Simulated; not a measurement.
# CH2BNS at 3 levels of theory: results, times and hardware

CH2BNS has 6 atoms, and is taken here as neutral and with spin multiplicity 3, which need not be its ground state. A run at the PBE0-D4/def2-TZVP level (142 basis functions) needed 2.8 s, on 4 threads of an Arm Neoverse V2.

Neighbour distances: C–S 1.57 Å, C–N 1.19 Å, B–N 1.40 Å, B–H 1.19 Å. Single points, run with an electronic-structure code. Settings: def2-TZVP (142 functions); unrestricted; no search from other starts. Hardware for each run: 4 threads of an Arm Neoverse V2.
- PBE-D4 (started from an earlier run): 1.4 s; energy −516.74214 hartree
- r²SCAN-D4 (started from an earlier run): 3.5 s; energy −516.96382 hartree
- PBE0-D4: 2.8 s; energy −516.76672 hartree

No ratio to PBE-D4 is drawn for r²SCAN-D4 or PBE0-D4, because of different settings or a start from an earlier run.

The PBE0-D4 run was launched with `dft run in.yaml --threads 4 --pin off --events-out ev --progress --plain --max-ram 3916MiB`.

Each time is the wall time of a single run on a host shared with other jobs, which makes it rough. The times of the program are those of a development build of December 2026. Results belong to these settings; their convergence is not shown here.
